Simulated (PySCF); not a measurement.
How long does PBE0 take for C6H9NS?

C6H9NS (SMILES C#CCN(C)C(C)=S) has 17 atoms, and is taken here as neutral and with spin multiplicity 1. A TDDFT calculation at the PBE0/def2-SVPD level (239 basis functions) needed 51 s in PySCF, on 1 thread of an Arm Neoverse V1. Every run below took under a minute.

Neighbour distances: C–S 1.65 Å, C–N 1.34 to 1.45 Å, C–C 1.20 to 1.50 Å, C–H 1.05 to 1.10 Å. TDDFT calculations with polarisability, computed with PySCF 2.14.0 (with in-house routines). Settings: def2-SVPD (239 functions); density fitting. Each one ran with 1 thread of an Arm Neoverse V1.

Method  Lowest singlet excitation (eV)  HOMO–LUMO gap (eV)  Wall time  Notes
PW91    3.21                            3.07                36 s       6 singlets; Tamm–Dancoff
PBE0    3.47                            5.13                51 s       6 singlets and 2 triplets; also fields on a grid

No cost ratio is given, since the runs differ in settings.

Each time is the wall time of a single run on a host shared with other jobs, which makes it rough. Results belong to these settings; their convergence is not shown here.
